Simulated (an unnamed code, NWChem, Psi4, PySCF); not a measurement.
# BH5S: results and run times by method

BH5S (SMILES [BH3-][SH2+]) has 7 atoms, and is taken here as neutral and with spin multiplicity 1.

Neighbour distances: B–S 1.98 Å, S–H 1.35 Å, B–H 1.20 to 1.21 Å. Single points, run with the unnamed code.

| Method | Basis | Energy (hartree) | Correlation energy (hartree) | HOMO–LUMO gap (eV) | Wall time | Hardware | Notes |
| --- | --- | --- | --- | --- | --- | --- | --- |
| PBE | def2-SVPD (87 functions) | −425.64803 | – | 5.74 | 5.1 s | 1 thread, Intel Xeon Platinum 8488C (Sapphire Rapids) |  |
| revPBE | def2-SVPD (87 functions) | −425.79695 | – | 5.75 | 3.9 s | 1 thread, Intel Xeon Platinum 8488C (Sapphire Rapids) |  |
| r²SCAN | def2-SVPD (87 functions) | −425.82669 | – | 6.37 | 6.6 s | 1 thread, Intel Xeon Platinum 8488C (Sapphire Rapids) |  |
| HF | def2-SVPD (87 functions) | −424.94655 | – | 13.19 | 2.2 s | 1 thread, Intel Xeon Platinum 8488C (Sapphire Rapids) |  |
| BHLYP | def2-SVPD (87 functions) | −425.85448 | – | 9.69 | 4.5 s | 1 thread, Intel Xeon Platinum 8488C (Sapphire Rapids) |  |
| PBE0 | def2-SVPD (87 functions) | −425.69545 | – | 7.85 | 3.6 s | 1 thread, Intel Xeon Platinum 8488C (Sapphire Rapids) |  |
| ωB97M-V | def2-SVPD (87 functions) | −425.81587 | – | 11.23 | 24 s | 1 thread, Intel Xeon Platinum 8488C (Sapphire Rapids) |  |
| B2PLYP | def2-SVPD (87 functions) | −425.69442 | – | – | 5.4 s | 1 thread, Intel Xeon Platinum 8488C (Sapphire Rapids) | 6 frozen orbitals |
| MP2 | def2-SVPD (87 functions) | −425.21744 | −0.27089 | – | 2.0 s | 1 thread, Intel Xeon Platinum 8488C (Sapphire Rapids) | 6 frozen orbitals |
| RPA@PBE | def2-SVPD (87 functions) | −425.43031 | −0.50413 | – | 6.3 s | 1 thread, Intel Xeon Platinum 8488C (Sapphire Rapids) | 6 frozen orbitals |
| CCSD(T) | def2-SVPD (87 functions) | −425.26873 | −0.32217 | – | 11 s | 1 thread, Intel Xeon Platinum 8488C (Sapphire Rapids) | 6 frozen orbitals |
| CCSDT | 3-21G (32 functions) | −423.10140 | −0.16643 | – | 8.4 s | 1 thread, Intel Xeon Platinum 8259CL (Cascade Lake) | 6 frozen orbitals; density fitting; also forces |
| CCSDT(Q) | STO-3G (19 functions) | −420.52918 | −0.10853 | – | 0.34 s | 1 thread, Arm Neoverse V1 | 6 frozen orbitals |
| CCSDTQ | STO-3G (19 functions) | −420.52918 | −0.10853 | – | 4.5 s | 1 thread, Arm Neoverse V1 | 6 frozen orbitals |
| full CI | STO-3G (19 functions) | −420.52918 | – | – | 12 s | 1 thread, Arm Neoverse V1 | 6 frozen orbitals |

On like hardware and at like settings, B2PLYP/def2-SVPD took about 1.1 times as long as PBE/def2-SVPD, MP2/def2-SVPD about 0.40 times and RPA@PBE/def2-SVPD about 1.2 times. A ratio under one can come from fewer iterations or a quieter host. No ratio to PBE/def2-SVPD is drawn for some of the others, since the runs differ in hardware or settings. MP2/def2-SVPD gives 84 % of the correlation energy of CCSD(T)/def2-SVPD.

The geometry is the same as above. Single points, computed with PySCF 2.14.0. Settings: STO-3G (19 functions). Hardware for each run: 1 thread of an Arm Neoverse V1.

| Method | Energy (hartree) | Correlation energy (hartree) | HOMO–LUMO gap (eV) | Dipole (D) | Notes |
| --- | --- | --- | --- | --- | --- |
| PBE | −421.05255 | – | 7.92 | 4.96 |  |
| r²SCAN | −421.25797 | – | 8.71 | 4.96 |  |
| B3LYP | −421.30738 | – | 10.32 | 4.91 |  |
| B2PLYP | −421.06325 | – | – | – | 6 frozen orbitals |
| MP2 | −420.49603 | −0.07537 | – | – | 6 frozen orbitals |
| CISD | −420.52299 | −0.10234 | – | – | 6 frozen orbitals |
| CCSD(T) | −420.52901 | −0.10836 | – | – | 6 frozen orbitals |
| CCSDT | −420.52919 | −0.10854 | – | – | 6 frozen orbitals |

CCSDT lies 0.18 millihartree below CCSD(T).

The geometry is the same as above. Single points, computed with NWChem 7.3.0.

| Method | Basis | Energy (hartree) | Correlation energy (hartree) | HOMO–LUMO gap (eV) | Dipole (D) | Hardware | Notes |
| --- | --- | --- | --- | --- | --- | --- | --- |
| PBE-D2 | 6-311+G** | −425.80644 | – | – | – | 1 thread, AMD EPYC 9R45 (Zen 5) |  |
| r²SCAN-D3(BJ) | def2-SVP (57 functions) | −425.81994 | – | – | 4.22 | 1 thread, Intel Xeon Platinum 8259CL (Cascade Lake) |  |
| HF | def2-TZVP (98 functions) | −425.10835 | – | – | – | 1 thread, AMD EPYC 7R43 (Zen 3) |  |
| B3LYP | 6-31G* (44 functions) | −426.01664 | – | 7.57 | 4.02 | 1 thread, Intel Xeon 6975P-C (Granite Rapids) | Cartesian functions; also forces |
| MP2 | pcseg-1 (57 functions) | −425.29171 | −0.24755 | – | – | 1 thread, Intel Xeon Platinum 8488C (Sapphire Rapids) | 6 frozen orbitals |
| CCSD(T) | def2-TZVP (98 functions) | −425.47530 | −0.36695 | – | – | 1 thread, AMD EPYC 7R43 (Zen 3) | 6 frozen orbitals |

No ratio to PBE-D2/6-311+G** is drawn for the higher levels, since the runs differ in hardware and settings.

Another geometry was used too. Neighbour distances: B–S 2.04 Å, S–H 1.34 Å, B–H 1.18 Å. Single points, run with Psi4 1.11.

| Method | Basis | Energy (hartree) | Correlation energy (hartree) | HOMO–LUMO gap (eV) | Dipole (D) | Hardware | Notes |
| --- | --- | --- | --- | --- | --- | --- | --- |
| PW86PBE-D4 | 6-311G(2df,2pd) (138 functions) | −427.16505 | – | 5.70 | 3.73 | 1 thread, Intel Xeon 6975P-C (Granite Rapids) | sfX2C |
| TPSS | def2-TZVP (98 functions) | −426.08078 | – | 6.03 | 3.75 | 1 thread, Intel Xeon 6975P-C (Granite Rapids) | also forces |
| HF | def2-SVP (57 functions) | −424.93983 | – | 15.33 | 4.12 | 1 thread, Intel Xeon Platinum 8259CL (Cascade Lake) | also forces |
| PBE0 | def2-SVP (57 functions) | −425.68474 | – | 8.31 | 4.16 | 1 thread, Intel Xeon 6975P-C (Granite Rapids) |  |
| PTPSS | jun-cc-pVDZ (65 functions) | −425.80593 | – | – | – | 1 thread, Intel Xeon Platinum 8259CL (Cascade Lake) | no frozen orbitals; density fitting for correlation |
| MP2 | def2-SVP (57 functions) | −425.19552 | −0.25569 | – | – | 1 thread, Intel Xeon 6975P-C (Granite Rapids) | 6 frozen orbitals |
| CCSD(T) | def2-SVP (57 functions) | −425.24465 | −0.30481 | – | – | 1 thread, Intel Xeon 6975P-C (Granite Rapids) | 6 frozen orbitals |

No ratio to PW86PBE-D4/6-311G(2df,2pd) is drawn for the higher levels, since the runs differ in hardware or settings. MP2/def2-SVP gives 84 % of the correlation energy of CCSD(T)/def2-SVP.

The CCSD(T)/def2-TZVP run was launched with `nwchem mol.nw > mol.out`.

Each time is the wall time of a single run on a host shared with other jobs, which makes it rough. The times of the unnamed code are those of a development build of December 2026. Unless noted, its times include a search for a lower state from other starts. The results hold for the settings shown, and need not be converged.
